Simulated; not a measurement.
LaI3: results and run times by method

LaI3 has 4 atoms, and is taken here as neutral and with spin multiplicity 3, which need not be its ground state. A run at the CCSD(T)/def2-SVP level (110 basis functions) finished in 2.1 min, on 4 threads of an Arm Neoverse V1, building on an earlier run. Every run below took under five minutes.

Neighbour distances: La–I 3.10 Å. Single points, run with an electronic-structure code. Settings: unrestricted; no search from other starts; core potential; started from an earlier run. Hardware for each run: 4 threads of an Arm Neoverse V1.

Method        Basis                      Energy (hartree)  Correlation energy (hartree)  Wall time  Notes
PBE-D4        def2-TZVP (190 functions)  −924.82858        –                             15 s
revPBE-D4     def2-TZVP (190 functions)  −925.01453        –                             16 s
r²SCAN-D4     def2-TZVP (190 functions)  −925.20992        –                             49 s
CAM-B3LYP-D4  def2-TZVP (190 functions)  −924.79724        –                             30 s
PBE0-D4       def2-TZVP (190 functions)  −924.87504        –                             27 s
MP2           def2-TZVP (190 functions)  −922.94187        −1.65106                      35 s       12 frozen orbitals
CCSD(T)       def2-SVP (110 functions)   −921.78392        −0.52191                      2.1 min    12 frozen orbitals

No ratio to PBE-D4/def2-TZVP is drawn for the higher levels, because of different settings or a start from an earlier run.

The CCSD(T)/def2-SVP run was launched with:
    dft run in.yaml --threads 4 --pin off --events-out ev --progress --plain --max-ram 4787MiB

Each time is the wall time of a single run on a host shared with other jobs, which makes it rough. The program was a development build of December 2026, and later builds may differ in speed. The results hold for the settings shown, and need not be converged.
